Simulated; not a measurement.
# B6H4Cl2: results and run times by method

B6H4Cl2 has 12 atoms, and is taken here with a charge of −2 and with spin multiplicity 1. A run at the CCSD(T)/def2-SVPD level (206 basis functions) needed 90 s, on 4 threads of an Intel Xeon at 2.7 GHz, building on an earlier run. Every run below took under five minutes.

Neighbour distances: B–Cl 1.89 Å, B–B 1.71 to 1.75 Å, B–H 1.22 Å. Single points, run with an electronic-structure code. Settings: no search from other starts; started from an earlier run. Each one ran with 4 threads of an Intel Xeon at 2.7 GHz.

| Method | Basis | Energy (hartree) | Correlation energy (hartree) | HOMO–LUMO gap (eV) | Wall time | Notes |
| --- | --- | --- | --- | --- | --- | --- |
| LDA | def2-TZVPD (350 functions) | −1067.46321 | – | 2.38 | 7.0 s |  |
| PBE-D4 | def2-TZVPD (350 functions) | −1071.50229 | – | 2.14 | 8.1 s |  |
| r²SCAN-D4 | def2-TZVPD (350 functions) | −1071.95159 | – | 2.71 | 12 s | also forces |
| HF | def2-TZVPD (350 functions) | −1069.50859 | – | 6.24 | 14 s |  |
| B3LYP-D4 | def2-TZVPD (350 functions) | −1072.16258 | – | 3.05 | 17 s |  |
| PBE0-D4 | def2-TZVPD (350 functions) | −1071.61195 | – | 3.44 | 16 s |  |
| MP2 | def2-TZVPD (350 functions) | −1070.58390 | −1.07530 | – | 22 s | 16 frozen orbitals |
| RPA@PBE | def2-TZVPD (350 functions) | −1071.18693 | −1.74190 | – | 18 s | 16 frozen orbitals |
| CCSD(T) | def2-SVPD (206 functions) | −1070.06356 | −0.99571 | – | 90 s | 16 frozen orbitals |

No ratio to PBE-D4/def2-TZVPD is drawn for the higher levels, because of different settings or a start from an earlier run. The highest filled level lies above zero in at least one run, where the extra charge is then held only by the finite basis.

The CCSD(T)/def2-SVPD run was launched with `dft run in.yaml --threads 4 --pin off --events-out ev --progress --plain --max-ram 4787MiB`.

Times are wall-clock times, each measured once on a shared host, where other jobs can slow it. The program was a development build of December 2026, and later builds may differ in speed. The results hold for the settings shown, and need not be converged.
